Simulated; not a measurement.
# C5H9F2 at 4 levels of theory: results, times and hardware

C5H9F2 (SMILES C[C+](C)CC(F)F) has 16 atoms, and is taken here with a charge of +1 and with spin multiplicity 1. A run at the CCSD(T)/def2-SVP level (143 basis functions) needed 34 s, on 4 threads of an Arm Neoverse V1. Every run below took under a minute.

Neighbour distances: C–F 1.34 to 1.35 Å, C–C 1.45 to 1.57 Å, C–H 1.10 to 1.12 Å. Single points, run with an electronic-structure code. Each run used 4 threads of an Arm Neoverse V1.

| Method | Basis | Energy (hartree) | Correlation energy (hartree) | HOMO–LUMO gap (eV) | Wall time | Notes |
| --- | --- | --- | --- | --- | --- | --- |
| PBE0 | def2-SVPD (218 functions) | −394.63527 | – | 6.06 | 5.7 s | also forces |
| MP2 | def2-TZVPP (343 functions) | −394.65535 | −1.31321 | – | 8.4 s | 7 frozen orbitals |
| CCSD(T) | def2-SVP (143 functions) | −394.01360 | −1.13583 | – | 34 s | 7 frozen orbitals |

No ratio to PBE0/def2-SVPD is drawn for MP2/def2-TZVPP or CCSD(T)/def2-SVP, since the runs differ in settings.

Another geometry was used too. Neighbour distances: C–F 1.35 Å, C–C 1.44 to 1.54 Å, C–H 1.09 to 1.10 Å. Single point, run with an electronic-structure code. Settings: def2-SVP (143 functions); no search from other starts. r²SCAN-D4 took 1.9 s on 4 threads of an Arm Neoverse V1. Result: energy −394.83003 hartree.

The CCSD(T)/def2-SVP run was launched with `dft run input.yaml --threads 4 --pin off --max-ram 7830MiB --events-out events.jsonl --progress --plain --runs-dir runs`.

Times are wall-clock times, each measured once on a host shared with other jobs, which makes it rough. The times of the program are those of a development build of December 2026. Unless noted, its times include a search for a lower state from other starts. The results hold for the settings shown, and need not be converged.
